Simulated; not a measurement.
# What PBE and r²SCAN cost for PbS2

The system is a crystal of composition PbS2. A relaxation of cell and atoms at the r²SCAN level (12 atoms, 6×6×2 k mesh) took 7.8 min, on 2 threads of an Arm Neoverse V1. Every run below took under ten minutes.

Starting cell: 12 atoms, space group P6_322, edges of 6.423, 6.423 and 10.924 Å, angles of 90°, 90° and 120°, 32.52 Å³ per atom. Relaxation of cell and atoms, computed with an electronic-structure code. Settings: plane waves to 500 eV with PAW; a 6×6×2 k mesh; no spin polarisation. r²SCAN took 7.8 min on 2 threads of an Arm Neoverse V1. Result: relaxed volume 41.12 Å³/atom, no gap.

Starting cell: 12 atoms, space group P6_322, edges of 6.504, 6.504 and 11.005 Å, angles of 90°, 90° and 120°, 33.59 Å³ per atom. Relaxation of cell and atoms, computed with an electronic-structure code. Settings: plane waves to 420 eV with PAW; a 6×6×2 k mesh; no spin polarisation. PBE took 3.5 min on 2 threads of an Arm Neoverse V1. Result: relaxed volume 41.10 Å³/atom, no gap.

The r²SCAN run was launched with `dft run input.yaml --threads 2 --pin off --max-ram 5120MiB --backend cpu --events-out ev --progress --plain --runs-dir out`.

Times are wall-clock times, each measured once on a shared host, where other jobs can slow it. The program was a development build of December 2026, and later builds may differ in speed. Results belong to these settings; their convergence is not shown here.
